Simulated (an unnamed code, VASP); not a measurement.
# What r²SCAN cost for Na2HfP2

The system is a crystal of composition Na2HfP2. A relaxation of cell and atoms at the r²SCAN+rVV10 level (10 atoms, 6×6×6 k mesh) took 2.3 min in the unnamed code, on 4 threads of an Arm Neoverse V1.

Starting cell: 10 atoms, space group Ibam, edges of 7.378 Å, angles of 123.9°, 80.4° and 127.5°, 25.53 Å³ per atom. Relaxation of cell and atoms, run with the unnamed code. Settings: plane waves to 500 eV with PAW; a 6×6×6 k mesh; no spin polarisation. r²SCAN+rVV10 took 2.3 min on 4 threads of an Arm Neoverse V1. Result: relaxed volume 25.61 Å³/atom, gap 1.12 eV.

The cell is the same as at the start above. Single point with forces and stress, run with VASP 6.6.1. Settings: plane waves to 500 eV with PAW (Hf_pv, Na_pv, P); a 6×6×6 k mesh; no spin polarisation; PBEsol. Result: gap 0.82 eV, pressure 0.0 GPa.

The r²SCAN+rVV10 run was launched with `dft run input.yaml --threads 4 --pin off --max-ram 4608MiB --backend cpu --events-out ev --progress --plain --runs-dir out`.

Times are wall-clock times, each measured once on a host shared with other jobs, which makes it rough. The unnamed code was a development build of December 2026, and later builds may differ in speed. Gaps are read on the k mesh, which can miss the band edges. The results hold for the settings shown, and need not be converged.
